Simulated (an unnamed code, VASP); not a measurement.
# How long does HSE06 take for GaAl24N25?

The system is a slab of composition GaAl24N25. A run at the HSE06 level (50 atoms, 1×1×1 k mesh) took 21 min in VASP, on one NVIDIA H100 GPU and 4 MPI ranks on an AMD EPYC 7R13 (Zen 3).

Cell: 50 atoms, edges of 15.569, 15.569 and 15.000 Å, angles of 90°, 90° and 120°. Single point with forces and stress, computed with VASP 6.6.1. Settings: plane waves to 520 eV with PAW (Al, Ga_d, N); a 1×1×1 k mesh; no spin polarisation. HSE06 (PRECFOCK = Fast) took 21 min on one NVIDIA H100 GPU and 4 MPI ranks on an AMD EPYC 7R13 (Zen 3). Result: gap 4.14 eV, largest force 0.090 eV/Å.

The time of HSE06 includes a first step with PBE, which took 2.5 min. A busy host probably lengthened the run of HSE06.

Starting cell: 50 atoms, edges of 15.569, 15.569 and 15.000 Å, angles of 90°, 90° and 120°. Its atoms' positions may differ from those above. Relaxation of the atoms, computed with the unnamed code. Further output: populations. Settings: plane waves to 420 eV with PAW; a 1×1×1 k mesh; no spin polarisation; PBEsol. Result: gap 3.05 eV.

Each step of the HSE06 run was launched with `mpirun -np 4 vasp_gam > vasp.out`.

Each time is the wall time of a single run on a shared host, where other jobs can slow it. Other jobs may have used the GPU too. The unnamed code was a development build of December 2026. Gaps lie between the cell's highest filled and lowest empty level on the k mesh. The results hold for the settings shown, and need not be converged.
